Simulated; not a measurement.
# What PBE and CCSD(T) cost for C2H7Sb

C2H7Sb has 10 atoms, and is taken here with a charge of +1 and with spin multiplicity 2. A run at the CCSD(T)/def2-SVP level (89 basis functions) finished in 1.9 min, on 1 thread of an Arm Neoverse V1. Every run below took under five minutes.

Neighbour distances: C–Sb 2.16 Å, Sb–H 1.71 Å, C–H 1.09 Å. Single points, computed with an electronic-structure code. Settings: def2-SVP (89 functions); unrestricted; core potential. Each one ran with 1 thread of an Arm Neoverse V1.

| Method | Energy (hartree) | Correlation energy (hartree) | Wall time | Notes |
| --- | --- | --- | --- | --- |
| BLYP | −320.16354 | – | 13 s |  |
| PBE | −320.14750 | – | 14 s |  |
| r²SCAN | −320.31232 | – | 28 s |  |
| HF | −318.69505 | – | 6.9 s |  |
| B3LYP | −320.35784 | – | 16 s |  |
| HSE06 | −320.17110 | – | 18 s |  |
| PBE0 | −320.17808 | – | 17 s |  |
| PBE-QIDH | −319.85993 | – | 17 s | 6 frozen orbitals |
| MP2 | −319.09189 | −0.39685 | 7.2 s | 6 frozen orbitals |
| RPA@PBE | −319.36977 | −0.70829 | 27 s | 6 frozen orbitals |
| CCSD(T) | −319.15433 | −0.45928 | 1.9 min | 6 frozen orbitals |

No ratio to PBE is drawn for the higher levels, because of different settings or searches for a lower state. MP2 gives 86 % of the correlation energy of CCSD(T).

The CCSD(T) run was launched with `dft run in.yaml --threads 1 --pin off --max-ram 2610MiB --events-out events.jsonl --progress --plain --runs-dir runs`.

Each time is the wall time of a single run on a host shared with other jobs, which makes it rough. The program was a development build of December 2026, and later builds may differ in speed. Unless noted, its times include a search for a lower state from other starts. The results hold for the settings shown, and need not be converged.
